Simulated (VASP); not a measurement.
# AgGa: results and run times by method

The system is a crystal of composition AgGa. A run at the HSE06 level (2 atoms, 4×4×4 k mesh) took 8.0 min in VASP, with 1 MPI rank on an AMD EPYC 7R13 (Zen 3).

Starting cell: 2 atoms, space group Pm-3m, edges of 3.309 Å, angles of 90°, 18.12 Å³ per atom. Relaxations of cell and atoms, run with VASP 6.6.1. Settings: a 12×12×12 k mesh; no spin polarisation.
- LDA (plane waves to 500 eV with PAW (Ag, Ga_d)): 48 s with 1 MPI rank on an AMD EPYC 7R13 (Zen 3); relaxed volume 16.27 Å³/atom, no gap
- PBEsol (plane waves to 500 eV with PAW (Ag, Ga_d)): 65 s with 1 MPI rank on an Intel Xeon Platinum 8375C (Ice Lake); relaxed volume 16.88 Å³/atom, no gap
- r²SCAN (plane waves to 550 eV with PAW (Ag, Ga_d)): 22 min with 1 MPI rank on an Intel Xeon Platinum 8259CL (Cascade Lake); relaxed volume 17.33 Å³/atom, no gap

No ratio to LDA is drawn for r²SCAN, since the runs differ in hardware and settings. The time of r²SCAN includes a first relaxation with PBE, which took 35 s.

Another cell: 2 atoms, space group Pm-3m, edges of 3.302 Å, angles of 90°, 18.01 Å³ per atom. Single point with fields on a grid, computed with VASP 6.6.1. Settings: plane waves to 400 eV with PAW (Ag, Ga_d); a 4×4×4 k mesh; no spin polarisation. HSE06 took 8.0 min with 1 MPI rank on an AMD EPYC 7R13 (Zen 3). Result: no gap, pressure −3.8 GPa.

The time of HSE06 includes a first step with PBE, which took 5.0 s. A busy host probably lengthened the run of HSE06.

Each step of the HSE06 run was launched with `mpirun -np 1 vasp_std > vasp.out`.

Times are wall-clock times, each measured once on a host shared with other jobs, which makes it rough. The 4×4×4 mesh is coarse, and a denser one would cost more. Results belong to these settings; their convergence is not shown here.
